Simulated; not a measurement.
# How long does CCSD(T) take for ZnSiHS2F3?

ZnSiHS2F3 has 8 atoms, and is taken here as neutral and with spin multiplicity 1. A run at the CCSD(T)/def2-TZVPP level (297 basis functions) finished in 8.5 s, on one NVIDIA H100 GPU and 4 threads of an AMD EPYC 7R13 (Zen 3).

Neighbour distances: Zn–S 2.16 to 2.19 Å, Si–S 2.07 Å, Si–F 1.57 to 1.59 Å, S–H 1.35 Å. The geometry need not be a minimum. Single points, computed with an electronic-structure code.

| Method | Basis | Energy (hartree) | Correlation energy (hartree) | HOMO–LUMO gap (eV) | Wall time | Hardware | Notes |
| --- | --- | --- | --- | --- | --- | --- | --- |
| BLYP-D4 | def2-TZVPP (297 functions) | −3165.97784 | – | – | 2.4 s | 4 threads, AMD EPYC 7R13 (Zen 3) |  |
| PBE-D4 | def2-TZVPP (297 functions) | −3164.87011 | – | – | 2.4 s | 4 threads, AMD EPYC 7R13 (Zen 3) |  |
| B97M-V | def2-TZVPP (297 functions) | −3165.16521 | – | – | 9.0 s | 4 threads, AMD EPYC 7R13 (Zen 3) |  |
| r²SCAN-D4 | def2-TZVPP (297 functions) | −3165.69839 | – | – | 5.5 s | 4 threads, AMD EPYC 7R13 (Zen 3) |  |
| B3LYP-D4 | def2-TZVPP (297 functions) | −3166.01635 | – | – | 5.5 s | 4 threads, AMD EPYC 7R13 (Zen 3) |  |
| PBE0-D4 | def2-TZVPP (297 functions) | −3164.97974 | – | 6.30 | 5.5 s | 4 threads, AMD EPYC 7R13 (Zen 3) |  |
| ωB97M-V | def2-TZVPP (297 functions) | −3165.68707 | – | – | 12 s | 4 threads, AMD EPYC 7R13 (Zen 3) |  |
| B2PLYP | def2-TZVPP (297 functions) | −3165.10123 | – | – | 8.0 s | 4 threads, AMD EPYC 7R13 (Zen 3) | 27 frozen orbitals |
| MP2 | def2-QZVPP (511 functions) | −3163.14911 | −1.85231 | – | 3.9 s | 1 × NVIDIA H100 + 4 threads, AMD EPYC 7R13 (Zen 3) | 27 frozen orbitals |
| RPA@PBE | def2-TZVPP (297 functions) | −3163.55961 | −2.47115 | – | 6.5 s | 4 threads, AMD EPYC 7R13 (Zen 3) | 27 frozen orbitals |
| CCSD(T) | def2-TZVPP (297 functions) | −3162.94903 | −1.74105 | – | 8.5 s | 1 × NVIDIA H100 + 4 threads, AMD EPYC 7R13 (Zen 3) | 27 frozen orbitals |

At the same numerical settings on the same kind of machine, ωB97M-V/def2-TZVPP took about 4.9 times as long as PBE-D4/def2-TZVPP, B2PLYP/def2-TZVPP about 3.4 times and RPA@PBE/def2-TZVPP about 2.8 times. No ratio to PBE-D4/def2-TZVPP is drawn for B3LYP-D4/def2-TZVPP, MP2/def2-QZVPP or CCSD(T)/def2-TZVPP, because of different hardware or settings or possibly different loads on the hosts.

Neighbour distances at the start: Zn–S 2.16 to 2.23 Å, Si–S 2.08 Å, Si–F 1.57 to 1.59 Å, S–H 1.34 Å. Geometry optimisation, computed with an electronic-structure code. Settings: def2-TZVP (258 functions). PBE0-D4 took 83 s on one NVIDIA H100 GPU and 4 threads of an AMD EPYC 7R13 (Zen 3). Result: energy −3164.97858 hartree, dipole 1.04 D.

The CCSD(T)/def2-TZVPP run was launched with `dft run in.yaml --threads 4 --pin off --events-out ev --progress --plain --max-ram 46080MiB --backend cuda --devices 0, --max-vram 37GiB`.

Each time is the wall time of a single run on a shared host, where other jobs can slow it. Other jobs may have used the GPU too. The program was a development build of December 2026, and later builds may differ in speed. Unless noted, its times include a search for a lower state from other starts. The results hold for the settings shown, and need not be converged.
